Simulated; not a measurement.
# Timings for WH2O: PBE, RPA@PBE and more

WH2O has 4 atoms, and is taken here as neutral and with spin multiplicity 3, which need not be its ground state. A run at the RPA@PBE/def2-TZVPP level (115 basis functions) needed 12 s, on one NVIDIA H100 GPU and 2 threads of an AMD EPYC 7R13 (Zen 3). Every run below took under a minute.

Neighbour distances: W–O 2.15 Å, O–H 0.97 Å. Single points, run with an electronic-structure code. Settings: def2-TZVPP (115 functions); unrestricted; core potential.

| Method | Energy (hartree) | Correlation energy (hartree) | Dipole (D) | Wall time | Hardware | Notes |
| --- | --- | --- | --- | --- | --- | --- |
| BLYP | −143.34480 | – | – | 13 s | 1 × NVIDIA H100 + 2 threads, AMD EPYC 7R13 (Zen 3) |  |
| PBE | −143.31871 | – | – | 11 s | 1 × NVIDIA H100 + 2 threads, AMD EPYC 7R13 (Zen 3) |  |
| r²SCAN | −143.37198 | – | 4.79 | 27 s | 1 × NVIDIA H100 + 2 threads, AMD EPYC 7R13 (Zen 3) | also forces |
| HF | −142.33770 | – | – | 53 s | 1 thread, AMD EPYC 7R13 (Zen 3) |  |
| B3LYP | −143.39974 | – | – | 15 s | 1 × NVIDIA H100 + 2 threads, AMD EPYC 7R13 (Zen 3) |  |
| PBE0 | −143.27548 | – | 4.65 | 29 s | 1 × NVIDIA H100 + 2 threads, AMD EPYC 7R13 (Zen 3) | also forces |
| ωB97M-V | −143.24803 | – | 4.78 | 27 s | 1 × NVIDIA H100 + 2 threads, AMD EPYC 7R13 (Zen 3) | also forces |
| B2PLYP | −143.12415 | – | – | 23 s | 1 × NVIDIA H100 + 2 threads, AMD EPYC 7R13 (Zen 3) | 5 frozen orbitals |
| RPA@PBE | −142.94287 | −0.64054 | – | 12 s | 1 × NVIDIA H100 + 2 threads, AMD EPYC 7R13 (Zen 3) | 5 frozen orbitals |

No ratio to PBE is drawn for the higher levels, because of different settings or searches for a lower state. ⟨S²⟩ of the unrestricted determinant reaches 3.47, against 2.00 for a pure spin state.

The RPA@PBE run was launched with `dft run in.yaml --threads 2 --pin off --events-out ev --progress --plain --max-ram 16896MiB --backend cuda --devices 0, --max-vram 18GiB`.

Each time is the wall time of a single run on a host shared with other jobs, which makes it rough. Other jobs may have used the GPU too. The program was a development build of December 2026, and later builds may differ in speed. Unless noted, its times include a search for a lower state from other starts. Results belong to these settings; their convergence is not shown here.
